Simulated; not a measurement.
# What PBEsol and r²SCAN cost for Ga13B3As16

The system is a periodic cell of composition Ga13B3As16. A run at the r²SCAN level (64 atoms, 1×1×1 shifted k mesh) took 6.7 s, on one NVIDIA GB300 GPU and 8 threads of an Arm Neoverse V2.

Cell: 64 atoms, edges of 10.974 Å, angles of 90°, 20.65 Å³ per atom. Single point with forces, populations and analysis of states, run with an electronic-structure code. Settings: plane waves to 500 eV with PAW; a 1×1×1 shifted k mesh; no spin polarisation; symmetry off. r²SCAN took 6.7 s on one NVIDIA GB300 GPU and 8 threads of an Arm Neoverse V2. Result: gap 1.65 eV, largest force 0.158 eV/Å.

Starting cell: 64 atoms, space group P1, edges of 10.981 Å, angles of 90°, 20.69 Å³ per atom. Relaxation of the atoms and part of the cell, run with an electronic-structure code. Further output: populations. Settings: plane waves to 420 eV with PAW; a 1×1×1 shifted k mesh; no spin polarisation; symmetry off. PBEsol took 11 s on one NVIDIA GB300 GPU and 8 threads of an Arm Neoverse V2. Result: relaxed volume 20.65 Å³/atom, gap 1.24 eV.

The r²SCAN run was launched with `dft run in.yaml --threads 8 --pin off --max-ram 118750MiB --runs-dir r --events-out ev --progress --plain --backend cuda --devices 0,`.

Times are wall-clock times, each measured once on a shared host, where other jobs can slow it. Other jobs may have used the GPU too. The times of the program are those of a development build of December 2026. Gaps are read on the k mesh, which can miss the band edges. Results belong to these settings; their convergence is not shown here.
